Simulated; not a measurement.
# How long does r²SCAN take for K3ZrO3?

The system is a crystal of composition K3ZrO3. A run at the r²SCAN level (14 atoms, 6×6×6 k mesh) finished in 41 s, on 1 thread of an Intel Xeon 6975P-C (Granite Rapids). Every run below took under five minutes.

Cell: 14 atoms, space group P6_3/mmc, edges of 8.505, 8.505 and 5.530 Å, angles of 90°, 90° and 120°, 24.75 Å³ per atom. Single points with forces and stress, run with an electronic-structure code. Settings: a 6×6×6 k mesh; no spin polarisation. Each run used 1 thread of an Intel Xeon 6975P-C (Granite Rapids).

| Method | Basis | Gap (eV) | Pressure (GPa) | Largest force (eV/Å) | Wall time | Notes |
| --- | --- | --- | --- | --- | --- | --- |
| PBE | PAW, 420 eV | none | 0.0 | 0.000 | 1.8 min | also bands on a path, DOS, populations and fields on a grid |
| r²SCAN | PAW, 500 eV | none | −1.1 | 0.131 | 41 s |  |

No cost ratio is given, since the runs differ in settings.

The r²SCAN run was launched with `dft run input.yaml --threads 1 --pin off --max-ram 2560MiB --backend cpu --events-out ev --progress --plain --runs-dir out`.

Each time is the wall time of a single run on a shared host, where other jobs can slow it. The program was a development build of December 2026, and later builds may differ in speed. Results belong to these settings; their convergence is not shown here.
